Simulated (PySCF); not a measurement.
# How long does PBE0 take for GaNH5F?

GaNH5F (SMILES [NH3+][GaH2-][F]) has 8 atoms, and is taken here as neutral and with spin multiplicity 1. A TDDFT calculation at the PBE0/def2-SVPD level (121 basis functions) needed 4.5 s in PySCF, on 1 thread of an AMD EPYC 9R14 (Zen 4). Every run below took under ten seconds.

Neighbour distances: Ga–F 1.75 Å, Ga–N 2.18 Å, Ga–H 1.54 Å, N–H 1.02 Å. TDDFT calculations with polarisability, computed with PySCF 2.14.0 (with in-house routines). Settings: def2-SVPD (121 functions); density fitting. Each run used 1 thread of an AMD EPYC 9R14 (Zen 4).

| Method | Lowest singlet excitation (eV) | HOMO–LUMO gap (eV) | Wall time | Notes |
| --- | --- | --- | --- | --- |
| revPBE | 5.31 | 5.27 | 6.0 s | 3 singlets and 2 triplets |
| PBE0 | 6.34 | 7.42 | 4.5 s | 6 singlets and 2 triplets |

No ratio is drawn from the two times, since the runs differ in settings.

Each time is the wall time of a single run on a host shared with other jobs, which makes it rough. Results belong to these settings; their convergence is not shown here.
